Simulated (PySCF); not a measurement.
# Timings for CHP: HF, CCSD(T) and more

CHP (SMILES [CH-]=[P]) has 3 atoms, and is taken here with a charge of −1 and with spin multiplicity 2. A run at the CCSD(T)/aug-cc-pVTZ level (119 basis functions) finished in 2.9 min in PySCF, on 1 thread of an Arm Neoverse V1. Every run below took under five minutes.

Neighbour distances: C–P 1.63 Å, C–H 1.11 Å. Single points, run with PySCF 2.14.0 (with in-house routines). Settings: unrestricted. Each one ran with 1 thread of an Arm Neoverse V1.

| Method | Basis | Energy (hartree) | Correlation energy (hartree) | Wall time | Notes |
| --- | --- | --- | --- | --- | --- |
| HF | aug-cc-pVTZ (119 functions) | −379.12381 | – | 0.65 s | density fitting |
| PBE0-D3(BJ) | ma-def2-TZVP (82 functions) | −379.83090 | – | 1.5 s | density fitting |
| MP2 | aug-cc-pVTZ (119 functions) | −379.43603 | −0.31217 | 4.6 s | 6 frozen orbitals |
| CCSD(T) | aug-cc-pVTZ (119 functions) | −379.47495 | −0.35109 | 2.9 min | 6 frozen orbitals |

With matching settings and hardware, CCSD(T)/aug-cc-pVTZ took about 38 times as long as MP2/aug-cc-pVTZ. The highest filled level lies above zero in at least one run, where the extra charge is then held only by the finite basis. MP2/aug-cc-pVTZ gives 89 % of the correlation energy of CCSD(T)/aug-cc-pVTZ.

Each time is the wall time of a single run on a shared host, where other jobs can slow it. Results belong to these settings; their convergence is not shown here.
